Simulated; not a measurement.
# What HF and r²SCAN cost for SnPNH3

SnPNH3 (SMILES [NH]1[PH][SnH]1) has 6 atoms, and is taken here as neutral and with spin multiplicity 2. A run at the r²SCAN-D4/def2-SVP level (73 basis functions) needed 4.8 s, on 1 thread of an Arm Neoverse V2. Every run below took under ten seconds.

Neighbour distances include: Sn–P 2.65 Å, Sn–N 2.30 Å, P–N 1.65 Å, Sn–H 1.82 Å. Single points, computed with an electronic-structure code. Settings: unrestricted. Each run used 1 thread of an Arm Neoverse V2.
- r²SCAN-D4 (def2-SVP, 73 functions; no search from other starts; core potential): 4.8 s; energy −612.02899 hartree
- HF (STO-3G, 44 functions): 2.2 s; energy −6355.60520 hartree

No ratio is drawn from the two times, since the runs differ in settings.

The r²SCAN-D4/def2-SVP run was launched with `dft run input.yaml --threads 1 --pin off --max-ram 2610MiB --events-out events.jsonl --progress --plain --runs-dir runs`.

Each time is the wall time of a single run on a host shared with other jobs, which makes it rough. The times of the program are those of a development build of December 2026. Unless noted, its times include a search for a lower state from other starts. The results hold for the settings shown, and need not be converged.
